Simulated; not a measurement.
# How long does CCSD(T) take for C2H9GeN?

C2H9GeN (SMILES CC[NH][GeH3]) has 13 atoms, and is taken here as neutral and with spin multiplicity 1. A run at the CCSD(T)/def2-TZVPP level (267 basis functions) finished in 6.0 s, on one NVIDIA H100 GPU and 2 threads of an AMD EPYC 7R13 (Zen 3). Every run below took under a minute.

Neighbour distances include: Ge–N 1.84 Å, C–N 1.45 Å, C–C 1.52 Å, Ge–H 1.54 to 1.55 Å. Single points, computed with an electronic-structure code.

| Method | Basis | Energy (hartree) | Correlation energy (hartree) | HOMO–LUMO gap (eV) | Dipole (D) | Wall time | Hardware | Notes |
| --- | --- | --- | --- | --- | --- | --- | --- | --- |
| LDA | def2-TZVPP (267 functions) | −2209.02761 | – | 4.92 | – | 3.0 s | 2 threads, AMD EPYC 7R13 (Zen 3) |  |
| BLYP-D4 | def2-TZVPP (267 functions) | −2213.42466 | – | 5.02 | – | 4.3 s | 2 threads, AMD EPYC 7R13 (Zen 3) |  |
| B97M-V | def2-TZVPP (267 functions) | −2213.03647 | – | 5.65 | – | 13 s | 2 threads, AMD EPYC 7R13 (Zen 3) |  |
| r²SCAN-D4 | def2-TZVPP (267 functions) | −2213.33738 | – | 5.77 | 0.85 | 9.5 s | 2 threads, AMD EPYC 7R13 (Zen 3) | also forces |
| HSE06-D4 | def2-TZVPP (267 functions) | −2212.99897 | – | 6.48 | – | 6.0 s | 2 threads, AMD EPYC 7R13 (Zen 3) |  |
| PBE0-D4 | def2-TZVPP (267 functions) | −2213.00752 | – | 7.25 | – | 4.8 s | 2 threads, AMD EPYC 7R13 (Zen 3) |  |
| ωB97X-V | def2-TZVPP (267 functions) | −2213.20112 | – | 11.59 | – | 11 s | 2 threads, AMD EPYC 7R13 (Zen 3) |  |
| B2PLYP | def2-TZVPP (267 functions) | −2212.93477 | – | – | – | 8.0 s | 2 threads, AMD EPYC 7R13 (Zen 3) | 12 frozen orbitals |
| MP2 | def2-QZVPP (530 functions) | −2212.02464 | −1.13589 | – | – | 6.5 s | 1 × NVIDIA H100 + 2 threads, AMD EPYC 7R13 (Zen 3) | 12 frozen orbitals |
| RPA@PBE | def2-TZVPP (267 functions) | −2212.16508 | −1.38498 | – | – | 9.0 s | 2 threads, AMD EPYC 7R13 (Zen 3) | 12 frozen orbitals |
| CCSD(T) | def2-TZVPP (267 functions) | −2211.74919 | −0.90952 | – | – | 6.0 s | 1 × NVIDIA H100 + 2 threads, AMD EPYC 7R13 (Zen 3) | 12 frozen orbitals |

At the same numerical settings on the same kind of machine, PBE0-D4/def2-TZVPP took about 0.38 times as long as B97M-V/def2-TZVPP, B2PLYP/def2-TZVPP about 0.64 times and RPA@PBE/def2-TZVPP about 0.72 times. A ratio under one can come from fewer iterations or a quieter host. No ratio to B97M-V/def2-TZVPP is drawn for HSE06-D4/def2-TZVPP, MP2/def2-QZVPP or CCSD(T)/def2-TZVPP, because of different hardware or settings or possibly different loads on the hosts.

The CCSD(T)/def2-TZVPP run was launched with `dft run in.yaml --threads 2 --pin off --events-out ev --progress --plain --max-ram 22528MiB --backend cuda --devices 0, --max-vram 18GiB`.

Each time is the wall time of a single run on a shared host, where other jobs can slow it. Other jobs may have used the GPU too. The times of the program are those of a development build of December 2026. Unless noted, its times include a search for a lower state from other starts. The results hold for the settings shown, and need not be converged.
